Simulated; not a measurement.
# What r²SCAN and CCSD(T) cost for C3H7ClSi2

C3H7ClSi2 (SMILES C[SiH2]C#C[SiH2]Cl) has 13 atoms, and is taken here as neutral and with spin multiplicity 1. A run at the CCSD(T)/def2-SVP level (131 basis functions) took 14 s, on 4 threads of an Arm Neoverse V1. Every run below took under a minute.

Neighbour distances include: Si–Cl 2.08 Å, Si–C 1.83 to 1.88 Å, C–C 1.23 Å, Si–H 1.48 to 1.49 Å. Single points, run with an electronic-structure code. Each run used 4 threads of an Arm Neoverse V1.
- MP2 (def2-TZVPP, 317 functions; 18 frozen orbitals): 8.1 s; energy −1156.05968 hartree, correlation energy −0.90524 hartree
- CCSD(T) (def2-SVP, 131 functions; 18 frozen orbitals): 14 s; energy −1155.46589 hartree, correlation energy −0.80969 hartree

No ratio is drawn from the two times, since the runs differ in settings.

Another geometry was used too. Neighbour distances include: Si–Cl 2.03 Å, Si–C 1.85 to 1.90 Å, C–C 1.21 Å, Si–H 1.46 to 1.47 Å. Single point, run with an electronic-structure code. Settings: def2-SVP (131 functions); no search from other starts. r²SCAN-D4 took 2.0 s on 4 threads of an Arm Neoverse V1. Result: energy −1157.15381 hartree.

The CCSD(T)/def2-SVP run was launched with `dft run input.yaml --threads 4 --pin off --max-ram 7830MiB --events-out events.jsonl --progress --plain --runs-dir runs`.

Each time is the wall time of a single run on a host shared with other jobs, which makes it rough. The program was a development build of December 2026, and later builds may differ in speed. Unless noted, its times include a search for a lower state from other starts. The results hold for the settings shown, and need not be converged.
